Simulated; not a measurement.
# C3H6F2O: results and run times by method

C3H6F2O (SMILES COC(C)(F)F) has 12 atoms, and is taken here as neutral and with spin multiplicity 1. A run at the CCSD(T)/def2-TZVPP level (270 basis functions) needed 5.1 min, on 4 threads of an Arm Neoverse V2.

Neighbour distances: C–F 1.35 to 1.37 Å, C–O 1.36 to 1.41 Å, C–C 1.51 Å, C–H 1.09 Å. Single points, run with an electronic-structure code. Hardware for each run: 4 threads of an Arm Neoverse V2.

| Method | Basis | Energy (hartree) | Correlation energy (hartree) | HOMO–LUMO gap (eV) | Dipole (D) | Wall time | Notes |
| --- | --- | --- | --- | --- | --- | --- | --- |
| PBE-D4 | def2-TZVPP (270 functions) | −392.59257 | – | 7.37 | 2.82 | 2.5 s | also forces |
| r²SCAN-D4 | def2-TZVPP (270 functions) | −392.82741 | – | 8.57 | 2.93 | 4.4 s | also forces |
| PBE0-D4 | def2-TZVPP (270 functions) | −392.60779 | – | 9.83 | – | 2.7 s |  |
| ωB97M-V | def2-TZVPP (270 functions) | −392.88529 | – | 13.66 | 3.01 | 10 s | also forces |
| ωB97X-V | def2-TZVPP (270 functions) | −392.89152 | – | 14.18 | – | 7.0 s |  |
| B2PLYP | def2-TZVPP (270 functions) | −392.74939 | – | – | – | 5.5 s | 6 frozen orbitals |
| MP2 | def2-QZVPP (522 functions) | −392.37363 | −1.34402 | – | – | 25 s | 6 frozen orbitals |
| CCSD(T) | def2-TZVPP (270 functions) | −392.33132 | −1.31918 | – | – | 5.1 min | 6 frozen orbitals |

With matching settings and hardware, r²SCAN-D4/def2-TZVPP took about 1.8 times as long as PBE-D4/def2-TZVPP, and ωB97M-V/def2-TZVPP about 4.0 times. No ratio to PBE-D4/def2-TZVPP is drawn for the other higher levels, since the runs differ in settings.

The CCSD(T)/def2-TZVPP run was launched with `dft run in.yaml --threads 4 --pin off --events-out ev --progress --plain --max-ram 10444MiB`.

Times are wall-clock times, each measured once on a host shared with other jobs, which makes it rough. The times of the program are those of a development build of December 2026. Unless noted, its times include a search for a lower state from other starts. Results belong to these settings; their convergence is not shown here.
